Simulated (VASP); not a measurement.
How long does r²SCAN take for GaAsCl?

The system is a slab of composition GaAsCl. A run at the r²SCAN-D3(BJ) level (3 atoms, 11×11×1 k mesh) needed 23 min in VASP, with 1 MPI rank on an Intel Xeon.

Cell: 3 atoms, edges of 4.024, 4.024 and 16.087 Å, angles of 90°, 90° and 120°. Single points with forces, stress, populations and fields on a grid, computed with VASP 6.6.1. Settings: spin-polarised.

Method         Basis                       k mesh   Gap (eV)  Largest force (eV/Å)  Net moment (μB)  Wall time  Hardware
PBE-D3(BJ)     PAW (As, Cl, Ga_d), 400 eV  9×9×1    none      0.832                 0.91             4.8 min    1 MPI rank, AMD EPYC (Zen 5)
r²SCAN-D3(BJ)  PAW (As, Cl, Ga_d), 440 eV  11×11×1  0.32      0.814                 1.00             23 min     1 MPI rank, Intel Xeon

No cost ratio is given, since the runs differ in hardware and settings. The forces show that the atoms are well away from equilibrium. The time of r²SCAN-D3(BJ) includes a first step with PBE, which took 7.8 min.

Each step of the r²SCAN-D3(BJ) run was launched with:
    mpirun -np 1 vasp_std > vasp.out

Times are wall-clock times, each measured once on a host shared with other jobs, which makes it rough. Gaps lie between the cell's highest filled and lowest empty level on the k mesh. Results belong to these settings; their convergence is not shown here.
